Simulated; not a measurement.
# How long does HSE06 take for Al36GeN34?

The system is a supercell of composition Al36GeN34 with a charge of −1 per cell. A run at the HSE06 level (71 atoms, 1×1×1 shifted k mesh) needed 3.7 min, on 8 threads of an Arm Neoverse V2, building on an earlier run.

Cell: 71 atoms, edges of 9.389, 9.389 and 10.035 Å, angles of 90°, 90° and 120°, 10.79 Å³ per atom. Single points with forces, computed with an electronic-structure code. Settings: spin-polarised; total moment held. Hardware for each run: 8 threads of an Arm Neoverse V2.

| Method | Basis | k mesh | Gap (eV) | Largest force (eV/Å) | Net moment (μB) | Wall time | Notes |
| --- | --- | --- | --- | --- | --- | --- | --- |
| PBE | PAW (an earlier set), 420 eV | 2×2×2 shifted | 0.64 | 0.144 | 1.00 | 63 s | started from an earlier run; also populations, field gradients and analysis of states |
| r²SCAN | PAW (an earlier set), 500 eV | 1×1×1 shifted | 1.47 | 0.244 | 1.00 | 28 s |  |
| HSE06 | PAW (an earlier set), 420 eV | 1×1×1 shifted | 1.72 | 0.280 | 1.00 | 3.7 min | started from an earlier run; also populations, field gradients and analysis of states |

No ratio to PBE is drawn for r²SCAN or HSE06, since the runs differ in settings.

The HSE06 run was launched with `dft run input.yaml --threads 8 --pin off --max-ram 19783MiB --backend cpu --events-out ev --progress --plain --runs-dir out`.

Times are wall-clock times, each measured once on a host shared with other jobs, which makes it rough. The program was a development build of December 2026, and later builds may differ in speed. With spin, its times can include a search for a lower state. Gaps lie between the cell's highest filled and lowest empty level on the k mesh. The 1×1×1 mesh is coarse, and a denser one would cost more. Results belong to these settings; their convergence is not shown here.
